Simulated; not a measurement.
# Timings for C2HBrCl2: PBE, CCSD(T) and more

C2HBrCl2 (SMILES ClC=C(Cl)Br) has 6 atoms, and is taken here as neutral and with spin multiplicity 3, which need not be its ground state. A run at the CCSD(T)/cc-pVDZ level (96 basis functions) needed 3.6 min, on 1 thread of an Arm Neoverse V1.

Neighbour distances: C–Br 1.87 Å, C–Cl 1.70 to 1.71 Å, C–C 1.33 Å, C–H 1.08 Å. Single points, run with an electronic-structure code. Settings: cc-pVDZ (96 functions); unrestricted. Each one ran with 1 thread of an Arm Neoverse V1.

| Method | Energy (hartree) | Correlation energy (hartree) | Wall time | Notes |
| --- | --- | --- | --- | --- |
| PBE | −3570.32455 | – | 30 s |  |
| revPBE | −3570.77319 | – | 27 s |  |
| r²SCAN | −3571.06817 | – | 77 s |  |
| HF | −3567.55337 | – | 14 s |  |
| B3LYP | −3571.23064 | – | 37 s |  |
| BHLYP | −3571.12124 | – | 33 s |  |
| PBE0 | −3570.49354 | – | 35 s |  |
| MP2 | −3568.17520 | −0.62183 | 29 s | 21 frozen orbitals |
| CCSD(T) | −3568.24489 | −0.69152 | 3.6 min | 21 frozen orbitals |

No ratio to PBE is drawn for the higher levels, because of different settings or searches for a lower state. MP2 gives 90 % of the correlation energy of CCSD(T).

The CCSD(T) run was launched with `dft run input.yaml --threads 1 --pin off --max-ram 2610MiB --events-out events.jsonl --progress --plain --runs-dir runs`.

Times are wall-clock times, each measured once on a shared host, where other jobs can slow it. The times of the program are those of a development build of December 2026. Unless noted, its times include a search for a lower state from other starts. The results hold for the settings shown, and need not be converged.
